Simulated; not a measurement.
# The cost of calculations on C3H9OPSi

C3H9OPSi (SMILES P[SiH]1CCCO1) has 15 atoms, and is taken here as neutral and with spin multiplicity 3, which need not be its ground state. A run at the PBE0/def2-SVPD level (203 basis functions) finished in 23 s, on 4 threads of an Arm Neoverse V2.

Neighbour distances include: Si–P 2.26 Å, Si–O 1.68 Å, Si–C 1.89 Å, C–O 1.42 Å. Single point, run with an electronic-structure code. Settings: def2-SVPD (203 functions); unrestricted. PBE0 took 23 s on 4 threads of an Arm Neoverse V2. Result: energy −824.84498 hartree.

Another geometry was used too. Neighbour distances include: Si–P 2.23 Å, Si–O 1.63 Å, Si–C 1.91 Å, C–O 1.41 Å. Single point, run with an electronic-structure code. Settings: def2-SVP (137 functions); unrestricted; no search from other starts. r²SCAN-D4 took 3.6 s on 4 threads of an Arm Neoverse V2. Result: energy −825.12375 hartree.

The PBE0/def2-SVPD run was launched with `dft run input.yaml --threads 4 --pin off --max-ram 7830MiB --events-out events.jsonl --progress --plain --runs-dir runs`.

Each time is the wall time of a single run on a shared host, where other jobs can slow it. The times of the program are those of a development build of December 2026. Unless noted, its times include a search for a lower state from other starts. The results hold for the settings shown, and need not be converged.
